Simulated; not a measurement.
C3H7In at 11 levels of theory: results, times and hardware

C3H7In (SMILES C=[CH][InH][CH3]) has 11 atoms, and is taken here as neutral and with spin multiplicity 1. A run at the CCSD(T)/def2-TZVPP level (241 basis functions) needed 1.7 min, on 4 threads of an Intel Xeon Platinum 8175M (Skylake).

Neighbour distances: In–C 2.14 to 2.15 Å, C–C 1.33 Å, In–H 1.73 Å, C–H 1.09 Å. Single points, run with an electronic-structure code. Settings: core potential. Each run used 4 threads of an Intel Xeon Platinum 8175M (Skylake).

Method     Basis                       Energy (hartree)  Correlation energy (hartree)  HOMO–LUMO gap (eV)  Dipole (D)  Wall time  Notes
BLYP-D4    def2-TZVPP (241 functions)  −308.55894        –                             3.80                –           1.9 s
revPBE-D4  def2-TZVPP (241 functions)  −308.69051        –                             3.93                –           1.8 s
B97M-V     def2-TZVPP (241 functions)  −308.66034        –                             4.20                –           6.0 s
r²SCAN-D4  def2-TZVPP (241 functions)  −308.64894        –                             4.32                0.64        3.6 s      also forces
HSE06-D4   def2-TZVPP (241 functions)  −308.49876        –                             5.07                –           2.9 s
LC-ωPBE    def2-TZVPP (241 functions)  −308.60532        –                             10.40               –           2.5 s
PBE0-D4    def2-TZVPP (241 functions)  −308.50821        –                             5.82                –           2.6 s
PBE-QIDH   def2-TZVPP (241 functions)  −308.28043        –                             –                   –           5.5 s      7 frozen orbitals
MP2        def2-QZVPP (463 functions)  −307.90626        −1.02054                      –                   –           19 s       7 frozen orbitals
RPA@PBE    def2-TZVPP (241 functions)  −308.11413        −1.28417                      –                   –           7.5 s      7 frozen orbitals
CCSD(T)    def2-TZVPP (241 functions)  −307.74446        −0.86561                      –                   –           1.7 min    7 frozen orbitals

With matching settings and hardware, PBE-QIDH/def2-TZVPP took about 2.8 times as long as BLYP-D4/def2-TZVPP, RPA@PBE/def2-TZVPP about 3.9 times and CCSD(T)/def2-TZVPP about 51 times. No ratio to BLYP-D4/def2-TZVPP is drawn for r²SCAN-D4/def2-TZVPP or MP2/def2-QZVPP, since the runs differ in settings.

The CCSD(T)/def2-TZVPP run was launched with:
    dft run in.yaml --threads 4 --pin off --events-out ev --progress --plain --max-ram 10444MiB

Each time is the wall time of a single run on a host shared with other jobs, which makes it rough. The program was a development build of December 2026, and later builds may differ in speed. Unless noted, its times include a search for a lower state from other starts. The results hold for the settings shown, and need not be converged.
